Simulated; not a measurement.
# The cost of calculations on C4H6F3NO

C4H6F3NO (SMILES NC(=O)C(CF)C(F)F) has 15 atoms, and is taken here as neutral and with spin multiplicity 1. A run at the CCSD(T)/def2-SVP level (156 basis functions) finished in 2.7 min, on 2 threads of an Arm Neoverse V2.

Neighbour distances include: C–F 1.37 to 1.40 Å, C–O 1.23 Å, C–N 1.36 Å, C–C 1.53 to 1.55 Å. Single points, computed with an electronic-structure code. Hardware for each run: 2 threads of an Arm Neoverse V2.
- MP2 (def2-TZVPP, 363 functions; 9 frozen orbitals): 25 s; energy −584.69406 hartree, correlation energy −1.83948 hartree
- CCSD(T) (def2-SVP, 156 functions; 9 frozen orbitals): 2.7 min; energy −583.68004 hartree, correlation energy −1.52567 hartree

No ratio is drawn from the two times, since the runs differ in settings.

Another geometry was used too. Neighbour distances include: C–F 1.35 to 1.37 Å, C–O 1.21 Å, C–N 1.35 Å, C–C 1.53 to 1.54 Å. Single point, run with an electronic-structure code. Settings: def2-SVP (156 functions); no search from other starts. r²SCAN-D4 took 2.4 s on 4 threads of an Arm Neoverse V1. Result: energy −584.83186 hartree.

The CCSD(T)/def2-SVP run was launched with `dft run input.yaml --threads 2 --pin off --max-ram 5220MiB --events-out events.jsonl --progress --plain --runs-dir runs`.

Each time is the wall time of a single run on a shared host, where other jobs can slow it. The program was a development build of December 2026, and later builds may differ in speed. Unless noted, its times include a search for a lower state from other starts. The results hold for the settings shown, and need not be converged.
